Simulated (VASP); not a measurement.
What PBE and r²SCAN cost for RuAl3N

The system is a crystal of composition RuAl3N. A run at the r²SCAN level (5 atoms, 8×8×6 k mesh) finished in 4.7 min in VASP, with 1 MPI rank on an AMD EPYC (Zen 5).

Cell: 5 atoms, space group P4mm, edges of 3.622, 3.622 and 5.376 Å, angles of 90°, 14.11 Å³ per atom. Single points with forces, stress and fields on a grid, computed with VASP 6.6.1. Settings: an 8×8×6 k mesh; no spin polarisation.

Method  Basis                       Gap (eV)  Pressure (GPa)  Largest force (eV/Å)  Wall time  Hardware
PBE     PAW (Al, N, Ru_pv), 520 eV  none      −0.1            0.011                 34 s       1 MPI rank, AMD EPYC 9R45 (Zen 5)
r²SCAN  PAW (Al, N, Ru_pv), 660 eV  none      −3.5            0.297                 4.7 min    1 MPI rank, AMD EPYC (Zen 5)

No cost ratio is given, since the runs differ in hardware and settings. The time of r²SCAN includes a first step with PBE, which took 66 s.

Each step of the r²SCAN run was launched with:
    mpirun -np 1 vasp_std > vasp.out

Each time is the wall time of a single run on a shared host, where other jobs can slow it. Results belong to these settings; their convergence is not shown here.
